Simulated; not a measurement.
# Si2H3OCl2F: results and run times by method

Si2H3OCl2F has 9 atoms, and is taken here with a charge of +1 and with spin multiplicity 2. A run at the ωB97M-V/def2-TZVPP level (272 basis functions) finished in 3.3 min, on 4 threads of an Arm Neoverse V2. Every run below took under five minutes.

Neighbour distances include: Si–Cl 2.05 Å, Si–Si 2.35 Å, Si–F 1.59 Å, Si–O 1.64 Å. Single point with forces, run with an electronic-structure code. Settings: def2-TZVPP (272 functions); unrestricted. ωB97M-V took 3.3 min on 4 threads of an Arm Neoverse V2. Result: energy −1676.10077 hartree.

Another geometry was used too. Neighbour distances include: Si–Cl 1.88 to 2.23 Å, Si–Si 2.23 Å, Si–F 1.53 Å, Si–O 1.68 Å. The geometry need not be a minimum. Single point with forces, computed with an electronic-structure code. Settings: pcseg-2 (238 functions); restricted open-shell. revPBE0-D3(BJ) took 14 s on 4 threads of an Arm Neoverse V2. Result: energy −1675.87066 hartree.

The ωB97M-V/def2-TZVPP run was launched with `dft run in.yaml --threads 4 --pin off --events-out ev --progress --plain --max-ram 10444MiB`.

Each time is the wall time of a single run on a shared host, where other jobs can slow it. The program was a development build of December 2026, and later builds may differ in speed. Unless noted, its times include a search for a lower state from other starts. Results belong to these settings; their convergence is not shown here.
